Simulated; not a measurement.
CH5AlS2 at 2 levels of theory: results, times and hardware

CH5AlS2 (SMILES [CH3][Al]([SH])[SH]) has 9 atoms, and is taken here as neutral and with spin multiplicity 3, which need not be its ground state. A run at the PBE0/def2-TZVPD level (217 basis functions) finished in 82 s, on 2 threads of an Intel Xeon at 2.5 GHz (Skylake/Cascade Lake). Every run below took under five minutes.

Neighbour distances: Al–S 2.22 Å, Al–C 1.96 Å, S–H 1.36 Å, C–H 1.11 Å. Single point, computed with an electronic-structure code. Settings: def2-TZVPD (217 functions); unrestricted. PBE0 took 82 s on 2 threads of an Intel Xeon at 2.5 GHz (Skylake/Cascade Lake). Result: energy −1079.44696 hartree.

Another geometry was used too. Neighbour distances: Al–S 2.21 Å, Al–C 1.98 Å, S–H 1.33 Å, C–H 1.09 Å. Single point, computed with an electronic-structure code. Settings: def2-SVP (93 functions); unrestricted; no search from other starts. r²SCAN-D4 took 11 s on 2 threads of an Intel Xeon at 2.5 GHz (Skylake/Cascade Lake). Result: energy −1079.39110 hartree.

The PBE0/def2-TZVPD run was launched with:
    dft run input.yaml --threads 2 --pin off --max-ram 4350MiB --events-out events.jsonl --progress --plain --runs-dir runs

Times are wall-clock times, each measured once on a host shared with other jobs, which makes it rough. The program was a development build of December 2026, and later builds may differ in speed. Unless noted, its times include a search for a lower state from other starts. The results hold for the settings shown, and need not be converged.
